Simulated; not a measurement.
How long does r²SCAN take for Cs2HgF4?

The system is a periodic cell of composition Cs2HgF4. A relaxation of cell and atoms at the r²SCAN+rVV10 level (7 atoms, 6×6×6 k mesh) finished in 49 s, on 4 threads of an Arm Neoverse V2. Every run below took under five minutes.

Starting cell: 7 atoms, edges of 6.169 Å, angles of 112.6°, 112.6° and 103.4°, 25.60 Å³ per atom. Relaxation of cell and atoms, computed with an electronic-structure code. Further output: fields on a grid. Settings: plane waves to 500 eV with PAW; a 6×6×6 k mesh; no spin polarisation. r²SCAN+rVV10 took 49 s on 4 threads of an Arm Neoverse V2. Result: relaxed volume 25.02 Å³/atom, gap 2.69 eV.

Starting cell: 7 atoms, space group P1, edges of 6.175, 6.185 and 6.139 Å, angles of 109.9°, 111° and 107.3°, 25.82 Å³ per atom. Relaxation of cell and atoms, run with an electronic-structure code. Settings: plane waves to 420 eV with PAW; a 4×4×4 k mesh; no spin polarisation. PBEsol took 2.2 min on 4 threads of an Intel Xeon Platinum 8259CL (Cascade Lake). Result: relaxed volume 25.55 Å³/atom, gap 2.33 eV.

The r²SCAN+rVV10 run was launched with:
    dft run input.yaml --threads 4 --pin off --max-ram 4608MiB --backend cpu --events-out ev --progress --plain --runs-dir out

Times are wall-clock times, each measured once on a host shared with other jobs, which makes it rough. The program was a development build of December 2026, and later builds may differ in speed. Gaps are read on the k mesh, which can miss the band edges. Results belong to these settings; their convergence is not shown here.
